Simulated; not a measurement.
# Fe8N: results and run times by method

The system is a crystal of composition Fe8N. A relaxation of cell and atoms at the r²SCAN level (9 atoms, 10×10×10 k mesh) needed 9.5 min, on 4 threads of an Arm Neoverse V1.

Starting cell: 9 atoms, space group I4/mmm, edges of 5.068 Å, angles of 112°, 112° and 104.5°, 11.07 Å³ per atom. Relaxations of cell and atoms, run with an electronic-structure code. Further output: populations. Settings: a 10×10×10 k mesh; spin-polarised.

| Method | Basis | Relaxed volume (Å³/atom) | Gap (eV) | Net moment (μB) | Wall time | Hardware |
| --- | --- | --- | --- | --- | --- | --- |
| PBE | PAW, 420 eV | 11.13 | none | 19.07 | 15 min | 1 thread, Arm Neoverse V1 |
| r²SCAN | PAW, 500 eV | 11.21 | none | 21.01 | 9.5 min | 4 threads, Arm Neoverse V1 |

No ratio is drawn from the two times, since the runs differ in hardware and settings.

The r²SCAN run was launched with `dft run input.yaml --threads 4 --pin off --max-ram 8192MiB --backend cpu --events-out ev --progress --plain --runs-dir out`.

Times are wall-clock times, each measured once on a host shared with other jobs, which makes it rough. The times of the program are those of a development build of December 2026. With spin, its times can include a search for a lower state. Some runs may not have reached the lowest state. The results hold for the settings shown, and need not be converged.
